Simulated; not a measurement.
# Timings for Si2H2OCl: HF and r²SCAN

Si2H2OCl (SMILES O=[Si]([SiH2])Cl) has 6 atoms, and is taken here as neutral and with spin multiplicity 2. A run at the r²SCAN-D4/def2-SVP level (78 basis functions) took 7.5 s, on 1 thread of an Intel Xeon at 2.5 GHz (Skylake/Cascade Lake). Every run below took under ten seconds.

Neighbour distances: Si–Cl 2.03 Å, Si–Si 2.25 Å, Si–O 1.51 Å, Si–H 1.46 to 1.47 Å. Single points, computed with an electronic-structure code. Settings: unrestricted. Each run used 1 thread of an Intel Xeon at 2.5 GHz (Skylake/Cascade Lake).
- r²SCAN-D4 (def2-SVP, 78 functions; no search from other starts): 7.5 s; energy −1115.11339 hartree
- HF (STO-3G, 34 functions): 3.0 s; energy −1100.75827 hartree

No ratio is drawn from the two times, since the runs differ in settings. ⟨S²⟩ of the unrestricted determinant reaches 1.22, against 0.75 for a pure spin state.

The r²SCAN-D4/def2-SVP run was launched with `dft run input.yaml --threads 1 --pin off --max-ram 2610MiB --events-out events.jsonl --progress --plain --runs-dir runs`.

Times are wall-clock times, each measured once on a host shared with other jobs, which makes it rough. The times of the program are those of a development build of December 2026. Unless noted, its times include a search for a lower state from other starts. The results hold for the settings shown, and need not be converged.
